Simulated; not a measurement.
# CH2NaOSn at 2 levels of theory: results, times and hardware

CH2NaOSn has 6 atoms, and is taken here with a charge of −1 and with spin multiplicity 1. A run at the r²SCAN-D4/def2-SVPD level (109 basis functions) took 2.0 s, on 2 threads of an Intel Xeon at 2.7 GHz. Every run below took under ten seconds.

Neighbour distances: Na–Sn 2.89 Å, Sn–C 2.43 Å, C–O 1.19 Å. No bond of normal length joins CNaOSn, H and H, which come within 2.32 Å. Single points, run with an electronic-structure code. Each one ran with 2 threads of an Intel Xeon at 2.7 GHz.
- r²SCAN-D4 (def2-SVPD, 109 functions; no search from other starts; core potential): 2.0 s; energy −490.91924 hartree
- HF (STO-3G, 48 functions): 0.81 s; energy −6235.08547 hartree

No cost ratio is given, since the runs differ in settings.

The r²SCAN-D4/def2-SVPD run was launched with `dft run input.yaml --threads 2 --pin off --max-ram 4350MiB --events-out events.jsonl --progress --plain --runs-dir runs`.

Each time is the wall time of a single run on a host shared with other jobs, which makes it rough. The times of the program are those of a development build of December 2026. Unless noted, its times include a search for a lower state from other starts. Results belong to these settings; their convergence is not shown here.
